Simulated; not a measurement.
# What PBE and HSE06 cost for CeSe2

The system is a crystal of composition CeSe2. A run at the HSE06 level (3 atoms, 4×4×4 k mesh) finished in 29 s, on 2 threads of an Arm Neoverse V1. Every run below took under a minute.

Cell: 3 atoms, space group Fm-3m, edges of 4.881 Å, angles of 60°, 27.40 Å³ per atom. Single points with forces and stress, run with an electronic-structure code. Settings: no spin polarisation. Hardware for each run: 2 threads of an Arm Neoverse V1.
- PBE (plane waves to 420 eV with PAW; 10×10×10 mesh): 4.3 s; gap 0.70 eV, pressure 0.0 GPa
- r²SCAN (plane waves to 500 eV with PAW; 10×10×10 mesh; also populations and fields on a grid): 21 s; gap 0.80 eV, pressure −0.6 GPa
- HSE06 (plane waves to 420 eV with PAW; 4×4×4 mesh; also populations and fields on a grid): 29 s; gap 1.28 eV, pressure −2.4 GPa

No ratio to PBE is drawn for r²SCAN or HSE06, since the runs differ in settings.

The HSE06 run was launched with `dft run input.yaml --threads 2 --pin off --max-ram 2662MiB --backend cpu --events-out ev --progress --plain --runs-dir out`.

Times are wall-clock times, each measured once on a host shared with other jobs, which makes it rough. The times of the program are those of a development build of December 2026. Gaps are read on the k mesh, which can miss the band edges. Results belong to these settings; their convergence is not shown here.
